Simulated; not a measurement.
What r²SCAN and CCSD(T) cost for C4HClF3NO

C4HClF3NO (SMILES FC(F)(F)c1ocnc1Cl) has 11 atoms, and is taken here as neutral and with spin multiplicity 1. A run at the CCSD(T)/def2-SVP level (149 basis functions) needed 2.8 min, on 2 threads of an Intel Xeon at 2.5 GHz (Skylake/Cascade Lake). Every run below took under five minutes.

Neighbour distances include: C–Cl 1.70 Å, C–F 1.33 Å, C–O 1.34 to 1.35 Å, C–N 1.29 to 1.37 Å. Single points, computed with an electronic-structure code. Each one ran with 2 threads of an Intel Xeon at 2.5 GHz (Skylake/Cascade Lake).

Method   Basis                       Energy (hartree)  Correlation energy (hartree)  Wall time  Notes
MP2      def2-TZVPP (335 functions)  −1041.37785       −1.96726                      56 s       14 frozen orbitals
CCSD(T)  def2-SVP (149 functions)    −1040.15837       −1.60785                      2.8 min    14 frozen orbitals

No ratio is drawn from the two times, since the runs differ in settings.

Another geometry was used too. Neighbour distances include: C–Cl 1.68 Å, C–F 1.33 to 1.34 Å, C–O 1.33 to 1.35 Å, C–N 1.29 to 1.36 Å. Single point, computed with an electronic-structure code. Settings: def2-SVP (149 functions); no search from other starts. r²SCAN-D4 took 6.6 s on 2 threads of an Intel Xeon at 2.5 GHz (Skylake/Cascade Lake). Result: energy −1041.82909 hartree, HOMO–LUMO gap 4.86 eV.

The CCSD(T)/def2-SVP run was launched with:
    dft run input.yaml --threads 2 --pin off --max-ram 5220MiB --events-out events.jsonl --progress --plain --runs-dir runs

Times are wall-clock times, each measured once on a shared host, where other jobs can slow it. The program was a development build of December 2026, and later builds may differ in speed. Unless noted, its times include a search for a lower state from other starts. Results belong to these settings; their convergence is not shown here.
